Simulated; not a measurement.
# GeClF3 at 3 levels of theory: results, times and hardware

GeClF3 has 5 atoms, and is taken here as neutral and with spin multiplicity 3, which need not be its ground state. A run at the PBE0-D4/def2-TZVP level (178 basis functions) finished in 11 s, on 4 threads of an Arm Neoverse V1. Every run below took under a minute.

Neighbour distances: Ge–Cl 2.12 Å, Ge–F 1.73 Å. Single points, computed with an electronic-structure code. Settings: def2-TZVP (178 functions); unrestricted; no search from other starts. Each one ran with 4 threads of an Arm Neoverse V1.

| Method | Energy (hartree) | Wall time | Notes |
| --- | --- | --- | --- |
| PBE-D4 | −2836.04462 | 11 s | started from an earlier run |
| r²SCAN-D4 | −2836.65298 | 14 s | started from an earlier run |
| PBE0-D4 | −2836.10967 | 11 s |  |

No ratio to PBE-D4 is drawn for r²SCAN-D4 or PBE0-D4, because of different settings or a start from an earlier run.

The PBE0-D4 run was launched with `dft run in.yaml --threads 4 --pin off --events-out ev --progress --plain --max-ram 3916MiB`.

Times are wall-clock times, each measured once on a shared host, where other jobs can slow it. The times of the program are those of a development build of December 2026. The results hold for the settings shown, and need not be converged.
